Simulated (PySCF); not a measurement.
# Timings for C8H9F: OPBE, PBE0 and more

C8H9F (SMILES Cc1ccc(C)c(F)c1) has 18 atoms, and is taken here as neutral and with spin multiplicity 1. An NMR calculation at the PBE0/pcSseg-1 level (198 basis functions) took 81 s in PySCF, on 1 thread of an Intel Xeon at 2.5 GHz. Every run below took under five minutes.

Neighbour distances: C–F 1.36 Å, C–C 1.38 to 1.50 Å, C–H 1.08 to 1.09 Å. NMR calculations with field gradients, computed with PySCF 2.14.0 (with in-house routines). Settings: density fitting.

| Method | Basis | Mean C shielding (ppm) | Mean H shielding (ppm) | HOMO–LUMO gap (eV) | Wall time | Hardware | Notes |
| --- | --- | --- | --- | --- | --- | --- | --- |
| OPBE | def2-SVP (171 functions) | 95.9 | 27.97 | 4.76 | 67 s | 1 thread, Intel Xeon at 2.5 GHz | also a triplet excitation |
| PBE0 | pcSseg-1 (198 functions) | 78.2 | 27.69 | 6.59 | 81 s | 1 thread, Intel Xeon at 2.5 GHz |  |
| X3LYP | STO-3G (54 functions) | 144.5 | 29.46 | 6.96 | 5.3 s | 1 thread, Arm Neoverse V2 |  |

No ratio to OPBE/def2-SVP is drawn for PBE0/pcSseg-1 or X3LYP/STO-3G, since the runs differ in hardware or settings.

Each time is the wall time of a single run on a host shared with other jobs, which makes it rough. The results hold for the settings shown, and need not be converged.
